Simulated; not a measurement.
# C2H7SSb at 8 levels of theory: results, times and hardware

C2H7SSb (SMILES [CH3][SbH][CH2]S) has 11 atoms, and is taken here as neutral and with spin multiplicity 1. A run at the CCSD(T)/def2-TZVPP level (252 basis functions) took 3.2 min, on 4 threads of an Arm Neoverse V2.

Neighbour distances include: C–Sb 2.15 to 2.18 Å, C–S 1.80 Å, Sb–H 1.72 Å, S–H 1.34 Å. Single points, run with an electronic-structure code. Settings: core potential. Each run used 4 threads of an Arm Neoverse V2.

| Method | Basis | Energy (hartree) | Correlation energy (hartree) | HOMO–LUMO gap (eV) | Dipole (D) | Wall time | Notes |
| --- | --- | --- | --- | --- | --- | --- | --- |
| PBE-D4 | def2-TZVPP (252 functions) | −718.61502 | – | 3.97 | 0.86 | 2.9 s | also forces |
| r²SCAN-D4 | def2-TZVPP (252 functions) | −718.91568 | – | 4.43 | 0.90 | 4.8 s | also forces |
| B3LYP-D4 | def2-TZVPP (252 functions) | −719.02130 | – | 5.41 | 0.97 | 4.7 s | also forces |
| PBE0-D4 | def2-TZVPP (252 functions) | −718.67311 | – | 5.83 | – | 3.1 s |  |
| ωB97X-V | def2-TZVPP (252 functions) | −718.79663 | – | 9.93 | – | 8.0 s |  |
| B2PLYP | def2-TZVPP (252 functions) | −718.48075 | – | – | – | 6.0 s | 11 frozen orbitals |
| MP2 | def2-QZVPP (476 functions) | −717.81453 | −1.17416 | – | – | 21 s | 11 frozen orbitals |
| CCSD(T) | def2-TZVPP (252 functions) | −717.59255 | −0.96944 | – | – | 3.2 min | 11 frozen orbitals |

At the same numerical settings on the same kind of machine, r²SCAN-D4/def2-TZVPP took about 1.6 times as long as PBE-D4/def2-TZVPP, and B3LYP-D4/def2-TZVPP about 1.6 times. No ratio to PBE-D4/def2-TZVPP is drawn for the other higher levels, since the runs differ in settings.

The CCSD(T)/def2-TZVPP run was launched with `dft run in.yaml --threads 4 --pin off --events-out ev --progress --plain --max-ram 10444MiB`.

Each time is the wall time of a single run on a host shared with other jobs, which makes it rough. The times of the program are those of a development build of December 2026. Unless noted, its times include a search for a lower state from other starts. Results belong to these settings; their convergence is not shown here.
